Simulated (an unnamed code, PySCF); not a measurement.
# C2H4N2SSi: results and run times by method

C2H4N2SSi (SMILES [SiH3]c1nncs1) has 10 atoms, and is taken here as neutral and with spin multiplicity 1. A run at the CCSD(T)/def2-SVP level (112 basis functions) took 16 s in the unnamed code, on 2 threads of an Intel Xeon at 2.7 GHz.

Neighbour distances include: C–S 1.74 to 1.76 Å, Si–C 1.89 Å, N–N 1.36 Å, C–N 1.31 to 1.32 Å. Single points, computed with the unnamed code. Hardware for each run: 2 threads of an Intel Xeon at 2.7 GHz.

| Method | Basis | Energy (hartree) | Correlation energy (hartree) | Wall time | Notes |
| --- | --- | --- | --- | --- | --- |
| MP2 | def2-TZVPP (264 functions) | −874.47759 | −1.01406 | 13 s | 14 frozen orbitals |
| CCSD(T) | def2-SVP (112 functions) | −873.89798 | −0.89581 | 16 s | 14 frozen orbitals |

No ratio is drawn from the two times, since the runs differ in settings.

Another geometry was used too. Neighbour distances include: C–S 1.73 to 1.76 Å, Si–C 1.88 Å, N–N 1.32 Å, C–N 1.28 to 1.29 Å. NMR calculation with field gradients and fields on a grid, run with PySCF 2.14.0 (with in-house routines). Settings: pcSseg-1 (136 functions); density fitting; PBE0. Result: mean C shielding 26.5 ppm, mean H shielding 25.89 ppm, HOMO–LUMO gap 6.16 eV.

Another geometry was used too. Neighbour distances include: C–S 1.74 to 1.76 Å, Si–C 1.88 Å, N–N 1.32 Å, C–N 1.28 to 1.29 Å. Single point, computed with the unnamed code. Settings: def2-SVP (112 functions); no search from other starts. r²SCAN-D4 took 2.3 s on 2 threads of an Intel Xeon at 2.7 GHz. Result: energy −875.25295 hartree.

The CCSD(T)/def2-SVP run was launched with `dft run input.yaml --threads 2 --pin off --max-ram 4350MiB --events-out events.jsonl --progress --plain --runs-dir runs`.

Each time is the wall time of a single run on a shared host, where other jobs can slow it. The times of the unnamed code are those of a development build of December 2026. Unless noted, its times include a search for a lower state from other starts. Results belong to these settings; their convergence is not shown here.
